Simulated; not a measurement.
# Sr2Te2 at 3 levels of theory: results, times and hardware

Sr2Te2 has 4 atoms, and is taken here with a charge of −1 and with spin multiplicity 2. A run at the PBE0-D4/def2-TZVPD level (184 basis functions) needed 6.5 s, on 4 threads of an Intel Xeon at 2.6 GHz. Every run below took under ten seconds.

Neighbour distances: Sr–Te 3.05 Å, Sr–Sr 3.81 Å. Single points, run with an electronic-structure code. Settings: def2-TZVPD (184 functions); unrestricted; no search from other starts; core potential. Each one ran with 4 threads of an Intel Xeon at 2.6 GHz.
- PBE-D4 (started from an earlier run): 4.2 s; energy −597.70952 hartree
- r²SCAN-D4 (started from an earlier run): 9.5 s; energy −597.96108 hartree
- PBE0-D4: 6.5 s; energy −597.73436 hartree

No ratio to PBE-D4 is drawn for r²SCAN-D4 or PBE0-D4, because of different settings or a start from an earlier run. The highest filled level lies above zero in at least one run, where the extra charge is then held only by the finite basis.

The PBE0-D4 run was launched with `dft run in.yaml --threads 4 --pin off --events-out ev --progress --plain --max-ram 4787MiB`.

Times are wall-clock times, each measured once on a shared host, where other jobs can slow it. The program was a development build of December 2026, and later builds may differ in speed. The results hold for the settings shown, and need not be converged.
